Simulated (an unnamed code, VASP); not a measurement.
# CCl2F2 at 2 levels of theory: results, times and hardware

The system is a crystal of composition CCl2F2. A relaxation of cell and atoms at the r²SCAN+rVV10 level (10 atoms, 10×10×10 k mesh) took 5.1 min in the unnamed code, on 4 threads of an Arm Neoverse V2.

Starting cell: 10 atoms, space group I4/mcm, edges of 10.190 Å, angles of 90.9°, 90.9° and 165.5°, 26.24 Å³ per atom. Relaxation of cell and atoms, run with the unnamed code. Further output: fields on a grid. Settings: plane waves to 500 eV with PAW; a 10×10×10 k mesh; no spin polarisation. r²SCAN+rVV10 took 5.1 min on 4 threads of an Arm Neoverse V2. Result: relaxed volume 26.56 Å³/atom, no gap.

The cell is the same as at the start above. Single point with forces and stress, computed with VASP 6.6.1. Settings: plane waves to 600 eV with PAW (C, Cl, F); a 4×4×4 k mesh; no spin polarisation; PBEsol. Result: no gap, pressure 0.0 GPa, largest force 0.058 eV/Å.

The r²SCAN+rVV10 run was launched with `dft run input.yaml --threads 4 --pin off --max-ram 4608MiB --backend cpu --events-out ev --progress --plain --runs-dir out`.

Times are wall-clock times, each measured once on a shared host, where other jobs can slow it. The unnamed code was a development build of December 2026, and later builds may differ in speed. The 4×4×4 mesh is coarse, and a denser one would cost more. The results hold for the settings shown, and need not be converged.
